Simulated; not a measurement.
# Timings for CH3AlFO: HF and r²SCAN

CH3AlFO (SMILES [CH3][Al]([O])[F]) has 7 atoms, and is taken here as neutral and with spin multiplicity 2. A run at the r²SCAN-D4/def2-SVP level (75 basis functions) took 5.4 s, on 1 thread of an Intel Xeon at 2.5 GHz (Skylake/Cascade Lake).

Neighbour distances: Al–F 1.65 Å, Al–O 1.59 Å, Al–C 2.08 Å, C–H 1.08 to 1.09 Å. Single points, run with an electronic-structure code. Settings: unrestricted. Hardware for each run: 1 thread of an Intel Xeon at 2.5 GHz (Skylake/Cascade Lake).

| Method | Basis | Energy (hartree) | Wall time | Notes |
| --- | --- | --- | --- | --- |
| r²SCAN-D4 | def2-SVP (75 functions) | −457.05514 | 5.4 s | no search from other starts |
| HF | STO-3G (27 functions) | −450.07704 | 1.4 s |  |

No ratio is drawn from the two times, since the runs differ in settings.

The r²SCAN-D4/def2-SVP run was launched with `dft run input.yaml --threads 1 --pin off --max-ram 2610MiB --events-out events.jsonl --progress --plain --runs-dir runs`.

Each time is the wall time of a single run on a shared host, where other jobs can slow it. The times of the program are those of a development build of December 2026. Unless noted, its times include a search for a lower state from other starts. The results hold for the settings shown, and need not be converged.
